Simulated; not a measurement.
# How long does r²SCAN take for ZrTl?

The system is a crystal of composition ZrTl. A run at the r²SCAN level (2 atoms, 10×10×10 k mesh) needed 5.0 s, on 2 threads of an Arm Neoverse V1. Every run below took under ten seconds.

Cell: 2 atoms, space group Pm-3m, edges of 3.589 Å, angles of 90°, 23.11 Å³ per atom. Single points with forces, stress and populations, run with an electronic-structure code. Settings: a 10×10×10 k mesh; no spin polarisation. Each run used 2 threads of an Arm Neoverse V1.
- LDA (plane waves to 420 eV with PAW): 1.6 s; no gap, pressure −6.7 GPa
- PBEsol (plane waves to 420 eV with PAW): 1.6 s; no gap, pressure −4.2 GPa
- r²SCAN (plane waves to 500 eV with PAW; also fields on a grid): 5.0 s; no gap, pressure −1.6 GPa

No ratio to LDA is drawn for r²SCAN, since the runs differ in settings.

The r²SCAN run was launched with `dft run input.yaml --threads 2 --pin off --max-ram 2662MiB --backend cpu --events-out ev --progress --plain --runs-dir out`.

Times are wall-clock times, each measured once on a shared host, where other jobs can slow it. The times of the program are those of a development build of December 2026. The results hold for the settings shown, and need not be converged.
